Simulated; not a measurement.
What HF and r²SCAN cost for C2H8MgN

C2H8MgN has 12 atoms, and is taken here with a charge of +1 and with spin multiplicity 1. A run at the r²SCAN-D4/def2-SVP level (100 basis functions) took 2.0 s, on 2 threads of an Arm Neoverse V1.

Neighbour distances include: Mg–N 2.13 Å, Mg–C 2.62 Å, C–N 1.47 Å, C–C 1.52 Å. Single points, computed with an electronic-structure code. Hardware for each run: 2 threads of an Arm Neoverse V1.

Method     Basis                     Energy (hartree)  Wall time  Notes
r²SCAN-D4  def2-SVP (100 functions)  −335.34670        2.0 s      no search from other starts
HF         STO-3G (32 functions)     −330.24700        0.14 s

No ratio is drawn from the two times, since the runs differ in settings.

The r²SCAN-D4/def2-SVP run was launched with:
    dft run input.yaml --threads 2 --pin off --max-ram 4350MiB --events-out events.jsonl --progress --plain --runs-dir runs

Times are wall-clock times, each measured once on a host shared with other jobs, which makes it rough. The times of the program are those of a development build of December 2026. Unless noted, its times include a search for a lower state from other starts. Results belong to these settings; their convergence is not shown here.
